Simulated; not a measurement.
# SiH2SO2 at 6 levels of theory: results, times and hardware

SiH2SO2 has 6 atoms, and is taken here as neutral and with spin multiplicity 1. A run at the CCSD(T)/def2-TZVPP level (174 basis functions) finished in 26 s, on 2 threads of an Intel Xeon. Every run below took under a minute.

Neighbour distances include: Si–S 2.04 Å, S–O 1.53 Å, Si–O 1.61 Å, Si–H 1.47 Å. Single points, computed with an electronic-structure code. Settings: def2-TZVPP (174 functions). Each one ran with 2 threads of an Intel Xeon.
- PBE-D4: 1.8 s; energy −838.96255 hartree
- r²SCAN-D4: 3.2 s; energy −839.30066 hartree
- B3LYP-D4: 2.5 s; energy −839.46420 hartree
- PBE0-D4: 2.5 s; energy −839.00256 hartree, HOMO–LUMO gap 4.16 eV
- ωB97M-V: 6.5 s; energy −839.33407 hartree
- CCSD(T) (12 frozen orbitals): 26 s; energy −838.24002 hartree, correlation energy −0.82565 hartree

At the same numerical settings on the same kind of machine, r²SCAN-D4 took about 1.8 times as long as PBE-D4, ωB97M-V about 3.6 times and CCSD(T) about 14 times.

The CCSD(T) run was launched with `dft run in.yaml --threads 2 --pin off --events-out ev --progress --plain --max-ram 4352MiB`.

Times are wall-clock times, each measured once on a host shared with other jobs, which makes it rough. The times of the program are those of a development build of December 2026. Unless noted, its times include a search for a lower state from other starts. Results belong to these settings; their convergence is not shown here.
